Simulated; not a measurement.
# C2H8NaOSi: results and run times by method

C2H8NaOSi has 13 atoms, and is taken here with a charge of +1 and with spin multiplicity 3, which need not be its ground state. A run at the PBE0/def2-SVPD level (169 basis functions) needed 20 s, on 2 threads of an Arm Neoverse V1.

Neighbour distances include: Na–Si 3.33 Å, Si–O 1.75 Å, Si–C 1.86 to 1.89 Å, Na–O 2.18 Å. Single point, run with an electronic-structure code. Settings: def2-SVPD (169 functions); unrestricted. PBE0 took 20 s on 2 threads of an Arm Neoverse V1. Result: energy −607.02992 hartree.

Another geometry was used too. Neighbour distances include: Na–Si 3.14 Å, Si–O 1.69 Å, Si–C 1.89 to 1.90 Å, Na–O 2.08 Å. Single point, run with an electronic-structure code. Settings: def2-SVP (115 functions); unrestricted; no search from other starts. r²SCAN-D4 took 6.3 s on 2 threads of an Arm Neoverse V1. Result: energy −607.27038 hartree.

The PBE0/def2-SVPD run was launched with `dft run input.yaml --threads 2 --pin off --max-ram 4350MiB --events-out events.jsonl --progress --plain --runs-dir runs`.

Each time is the wall time of a single run on a shared host, where other jobs can slow it. The program was a development build of December 2026, and later builds may differ in speed. Unless noted, its times include a search for a lower state from other starts. Results belong to these settings; their convergence is not shown here.
